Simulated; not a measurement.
The cost of calculations on C6H10F

C6H10F (SMILES C[C+](C)C=CCF) has 17 atoms, and is taken here with a charge of +1 and with spin multiplicity 1. A run at the CCSD(T)/def2-SVP level (148 basis functions) finished in 55 s, on 2 threads of an Intel Xeon at 2.7 GHz. Every run below took under a minute.

Neighbour distances: C–F 1.36 Å, C–C 1.37 to 1.49 Å, C–H 1.09 to 1.11 Å. Single points, run with an electronic-structure code. Hardware for each run: 2 threads of an Intel Xeon at 2.7 GHz.

Method   Basis                       Energy (hartree)  Correlation energy (hartree)  Wall time  Notes
MP2      def2-TZVPP (357 functions)  −333.53627        −1.21418                      20 s       7 frozen orbitals
CCSD(T)  def2-SVP (148 functions)    −333.02543        −1.08483                      55 s       7 frozen orbitals

No ratio is drawn from the two times, since the runs differ in settings.

Another geometry was used too. Neighbour distances: C–F 1.36 Å, C–C 1.36 to 1.47 Å, C–H 1.08 to 1.10 Å. Single point, run with an electronic-structure code. Settings: def2-SVP (148 functions); no search from other starts. r²SCAN-D4 took 3.3 s on 2 threads of an Intel Xeon at 2.7 GHz. Result: energy −333.75643 hartree, HOMO–LUMO gap 3.27 eV.

The CCSD(T)/def2-SVP run was launched with:
    dft run input.yaml --threads 2 --pin off --max-ram 5220MiB --events-out events.jsonl --progress --plain --runs-dir runs

Times are wall-clock times, each measured once on a shared host, where other jobs can slow it. The program was a development build of December 2026, and later builds may differ in speed. Unless noted, its times include a search for a lower state from other starts. Results belong to these settings; their convergence is not shown here.
